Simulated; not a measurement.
# Timings for Sr2S3: PBE, PBE0 and more

Sr2S3 has 5 atoms, and is taken here with a charge of −1 and with spin multiplicity 2. A run at the PBE0-D4/def2-TZVPD level (204 basis functions) took 10 s, on 4 threads of an Arm Neoverse V2. Every run below took under a minute.

Neighbour distances: Sr–Sr 3.59 Å, Sr–S 2.69 to 2.87 Å, S–S 2.21 Å. Single points, computed with an electronic-structure code. Settings: def2-TZVPD (204 functions); unrestricted; no search from other starts; core potential. Hardware for each run: 4 threads of an Arm Neoverse V2.

| Method | Energy (hartree) | Wall time | Notes |
| --- | --- | --- | --- |
| PBE-D4 | −1255.80404 | 5.5 s | started from an earlier run |
| r²SCAN-D4 | −1256.25630 | 14 s | started from an earlier run |
| PBE0-D4 | −1255.87895 | 10 s |  |

No ratio to PBE-D4 is drawn for r²SCAN-D4 or PBE0-D4, because of different settings or a start from an earlier run. The highest filled level lies above zero in at least one run, where the extra charge is then held only by the finite basis.

The PBE0-D4 run was launched with `dft run in.yaml --threads 4 --pin off --events-out ev --progress --plain --max-ram 4787MiB`.

Times are wall-clock times, each measured once on a host shared with other jobs, which makes it rough. The times of the program are those of a development build of December 2026. The results hold for the settings shown, and need not be converged.
